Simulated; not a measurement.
# In6Sb5H18: results and run times by method

In6Sb5H18 has 29 atoms, and is taken here with a charge of −1 and with spin multiplicity 3, which need not be its ground state. A run at the PBE0-D4/def2-TZVP level (658 basis functions) finished in 24 s, on one NVIDIA H100 GPU and 2 threads of an AMD EPYC 7R13 (Zen 3). Every run below took under a minute.

Neighbour distances: In–Sb 2.82 to 2.95 Å, Sb–H 1.72 to 1.73 Å, In–H 1.75 to 1.76 Å. Single points, computed with an electronic-structure code. Settings: def2-TZVP (658 functions); unrestricted; no search from other starts; density fitting; core potential. Hardware for each run: one NVIDIA H100 GPU and 2 threads of an AMD EPYC 7R13 (Zen 3).

| Method | Energy (hartree) | Wall time | Notes |
| --- | --- | --- | --- |
| PBE-D4 | −2353.00294 | 21 s | started from an earlier run |
| PBE0-D4 | −2353.06220 | 24 s |  |

No ratio is drawn from the two times, since the runs differ in settings. The highest filled level lies above zero in at least one run, where the extra charge is then held only by the finite basis.

The PBE0-D4 run was launched with `dft run in.yaml --threads 2 --pin off --events-out ev --progress --plain --max-ram 32768MiB --backend cuda --devices 0, --max-vram 18GiB`.

Times are wall-clock times, each measured once on a host shared with other jobs, which makes it rough. Other jobs may have used the GPU too. The times of the program are those of a development build of December 2026. Results belong to these settings; their convergence is not shown here.
